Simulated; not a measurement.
The cost of calculations on Si20C20

The system is a slab of composition Si20C20. A run at the HSE06-D3(BJ) level (40 atoms, 3×2×1 k mesh) needed 6.5 min, on 4 threads of an Arm Neoverse V2. Every run below took under ten minutes.

Cell: 40 atoms, edges of 6.166, 8.720 and 21.666 Å, angles of 90°. Single points, run with an electronic-structure code. Settings: a 3×2×1 k mesh; no spin polarisation. Each run used 4 threads of an Arm Neoverse V2.

Method        Basis        Gap (eV)  Largest force (eV/Å)  Wall time  Notes
LDA           PAW, 420 eV  none      3.485                 16 s       also forces
PBE           PAW, 420 eV  none      3.293                 18 s       also forces
r²SCAN        PAW, 500 eV  0.10      3.802                 41 s       also forces
HSE06-D3(BJ)  PAW, 420 eV  0.56      –                     6.5 min

No ratio to PBE is drawn for r²SCAN or HSE06-D3(BJ), since the runs differ in settings. HSE06-D3(BJ) gives a gap of 0.56 eV where PBE gives none. The forces show that the atoms are well away from equilibrium.

The HSE06-D3(BJ) run was launched with:
    dft run input.yaml --threads 4 --pin off --max-ram 8192MiB --backend cpu --events-out ev --progress --plain --runs-dir out

Times are wall-clock times, each measured once on a host shared with other jobs, which makes it rough. The program was a development build of December 2026, and later builds may differ in speed. Gaps lie between the cell's highest filled and lowest empty level on the k mesh. Results belong to these settings; their convergence is not shown here.
